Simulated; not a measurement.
# What PBE and HSE06 cost for Ga2BSb3

The system is a crystal of composition Ga2BSb3. A run at the HSE06 level (6 atoms, 4×4×4 k mesh) took 3.5 min, on 4 threads of an Arm Neoverse V1. Every run below took under five minutes.

Cell: 6 atoms, space group Imm2, edges of 7.146 Å, angles of 146.7°, 60.3° and 131.4°, 24.87 Å³ per atom. Single points with forces, stress and bands on a path, run with an electronic-structure code. Settings: no spin polarisation. Each run used 4 threads of an Arm Neoverse V1.

| Method | Basis | k mesh | Gap (eV) | Pressure (GPa) | Largest force (eV/Å) | Wall time |
| --- | --- | --- | --- | --- | --- | --- |
| PBE | PAW, 420 eV | 8×8×8 | 0.10 | 1.8 | 0.181 | 28 s |
| r²SCAN | PAW, 500 eV | 8×8×8 | 0.26 | 0.0 | 0.003 | 35 s |
| HSE06 | PAW, 420 eV | 4×4×4 | 0.81 | −0.2 | 0.160 | 3.5 min |

No ratio to PBE is drawn for r²SCAN or HSE06, since the runs differ in settings.

Starting cell: 6 atoms, space group Imm2, edges of 7.216 Å, angles of 146.7°, 60.3° and 131.3°, 25.60 Å³ per atom. Relaxation of cell and atoms, computed with an electronic-structure code. Further output: fields on a grid. Settings: plane waves to 500 eV with PAW; an 8×8×8 k mesh; no spin polarisation. r²SCAN took 3.0 min on 4 threads of an Arm Neoverse V1. Result: relaxed volume 24.87 Å³/atom, gap 0.26 eV.

The HSE06 run was launched with `dft run input.yaml --threads 4 --pin off --max-ram 6451MiB --backend cpu --events-out ev --progress --plain --runs-dir out`.

Times are wall-clock times, each measured once on a host shared with other jobs, which makes it rough. The times of the program are those of a development build of December 2026. Gaps are read on the k mesh, which can miss the band edges. The results hold for the settings shown, and need not be converged.
